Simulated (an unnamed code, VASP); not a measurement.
LaP at 3 levels of theory: results, times and hardware

The system is a crystal of composition LaP. A run at the HSE06 level (4 atoms, 4×4×4 k mesh) took 53 s in the unnamed code, on 2 threads of an Arm Neoverse V1.

Cell: 4 atoms, space group P6_3/mmc, edges of 5.079, 5.079 and 6.016 Å, angles of 90°, 90° and 120°, 33.60 Å³ per atom. Single points with forces, stress, populations and fields on a grid, computed with the unnamed code. Settings: no spin polarisation. Hardware for each run: 2 threads of an Arm Neoverse V1.

Method  Basis        k mesh  Gap (eV)  Pressure (GPa)  Wall time  Notes
PBE     PAW, 420 eV  8×8×6   0.30      0.0             30 s       also bands on a path, DOS and Bader charges
r²SCAN  PAW, 500 eV  8×8×6   0.52      0.3             13 s
HSE06   PAW, 420 eV  4×4×4   0.78      −0.2            53 s

No ratio to PBE is drawn for r²SCAN or HSE06, since the runs differ in settings.

Starting cell: 4 atoms, space group P6_3/mmc, edges of 5.079, 5.079 and 6.017 Å, angles of 90°, 90° and 120°, 33.61 Å³ per atom. Relaxation of cell and atoms, computed with VASP 6.6.1. Settings: plane waves to 550 eV with PAW (La, P); a 6×6×4 k mesh; no spin polarisation. Result: relaxed volume 33.65 Å³/atom, gap 0.47 eV.

The HSE06 run was launched with:
    dft run input.yaml --threads 2 --pin off --max-ram 2662MiB --backend cpu --events-out ev --progress --plain --runs-dir out

Times are wall-clock times, each measured once on a shared host, where other jobs can slow it. The times of the unnamed code are those of a development build of December 2026. Gaps are read on the k mesh, which can miss the band edges. Results belong to these settings; their convergence is not shown here.
